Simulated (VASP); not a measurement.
# Sr3MgTa2O9 at 2 levels of theory: results, times and hardware

The system is a crystal of composition Sr3MgTa2O9. A run at the r²SCAN level (15 atoms, 5×5×4 k mesh) needed 18 min in VASP, with 1 MPI rank on an AMD EPYC 7R13 (Zen 3).

Cell: 15 atoms, space group P-3m1, edges of 5.720, 5.720 and 7.033 Å, angles of 90°, 90° and 120°, 13.29 Å³ per atom. Single points with forces, stress and field gradients, computed with VASP 6.6.1. Settings: a 5×5×4 k mesh; no spin polarisation.

| Method | Basis | Gap (eV) | Pressure (GPa) | Largest force (eV/Å) | Wall time | Hardware |
| --- | --- | --- | --- | --- | --- | --- |
| PBE | PAW (Mg, O, Sr_sv, Ta_pv), 520 eV | 3.29 | −0.8 | 0.207 | 29 min | 1 MPI rank, AMD EPYC 7R43 (Zen 3) |
| r²SCAN | PAW (Mg, O, Sr_sv, Ta_pv), 580 eV | 3.75 | −5.1 | 0.369 | 18 min | 1 MPI rank, AMD EPYC 7R13 (Zen 3) |

No ratio is drawn from the two times, since the runs differ in hardware and settings. The time of r²SCAN includes a first step with PBE, which took 3.9 min.

Each step of the r²SCAN run was launched with `mpirun -np 1 vasp_std > vasp.out`.

Times are wall-clock times, each measured once on a host shared with other jobs, which makes it rough. Gaps are read on the k mesh, which can miss the band edges. The results hold for the settings shown, and need not be converged.
